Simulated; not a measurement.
# The cost of calculations on KTlCl3

The system is a periodic cell of composition KTlCl3. A relaxation of cell and atoms at the r²SCAN+rVV10 level (10 atoms, 4×4×4 k mesh) took 5.0 min, on 4 threads of an AMD EPYC 9R45 (Zen 5).

Starting cell: 10 atoms, edges of 7.612, 7.621 and 7.711 Å, angles of 90°, 119.6° and 120°, 31.83 Å³ per atom. Relaxation of cell and atoms, run with an electronic-structure code. Settings: plane waves to 500 eV with PAW; a 4×4×4 k mesh; no spin polarisation. r²SCAN+rVV10 took 5.0 min on 4 threads of an AMD EPYC 9R45 (Zen 5). Result: relaxed volume 30.84 Å³/atom, gap 2.50 eV.

Starting cell: 10 atoms, edges of 7.572, 7.573 and 8.267 Å, angles of 90.4°, 116.8° and 119.3°, 35.29 Å³ per atom. Relaxation of cell and atoms, computed with an electronic-structure code. Settings: plane waves to 420 eV with PAW; a 4×4×4 k mesh; no spin polarisation. PBEsol took 58 s on 4 threads of an AMD EPYC 9R45 (Zen 5). Result: relaxed volume 31.83 Å³/atom, gap 2.02 eV.

The r²SCAN+rVV10 run was launched with `dft run input.yaml --threads 4 --pin off --max-ram 4608MiB --backend cpu --events-out ev --progress --plain --runs-dir out`.

Times are wall-clock times, each measured once on a shared host, where other jobs can slow it. The times of the program are those of a development build of December 2026. Gaps are read on the k mesh, which can miss the band edges. The results hold for the settings shown, and need not be converged.
